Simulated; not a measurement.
# The cost of calculations on Pb4S4

Pb4S4 has 8 atoms, and is taken here as neutral and with spin multiplicity 1. A run at the RPA@PBE/def2-SVP level (176 basis functions) took 3.2 s, on 4 threads of an AMD EPYC 9R45 (Zen 5), building on an earlier run.

Neighbour distances: Pb–S 2.71 Å. Single points, computed with an electronic-structure code. Settings: no search from other starts; core potential; started from an earlier run. Each run used 4 threads of an AMD EPYC 9R45 (Zen 5).

| Method | Basis | Energy (hartree) | Correlation energy (hartree) | HOMO–LUMO gap (eV) | Wall time | Notes |
| --- | --- | --- | --- | --- | --- | --- |
| PBE-D4 | def2-SVP (176 functions) | −2363.65292 | – | 2.91 | 1.3 s |  |
| r²SCAN-D4 | def2-TZVP (348 functions) | −2365.00812 | – | 3.32 | 7.5 s |  |
| PBE0-D4 | def2-SVP (176 functions) | −2363.64539 | – | 4.46 | 2.2 s |  |
| B2PLYP | def2-TZVP (348 functions) | −2363.32264 | – | – | 13 s | 36 frozen orbitals |
| MP2 | def2-SVP (176 functions) | −2358.19508 | −0.88196 | – | 2.0 s | 36 frozen orbitals |
| RPA@PBE | def2-SVP (176 functions) | −2358.62779 | −1.42452 | – | 3.2 s | 36 frozen orbitals |

No ratio to PBE-D4/def2-SVP is drawn for the higher levels, because of different settings or a start from an earlier run.

The RPA@PBE/def2-SVP run was launched with `dft run in.yaml --threads 4 --pin off --events-out ev --progress --plain --max-ram 4787MiB`.

Times are wall-clock times, each measured once on a shared host, where other jobs can slow it. The program was a development build of December 2026, and later builds may differ in speed. Results belong to these settings; their convergence is not shown here.
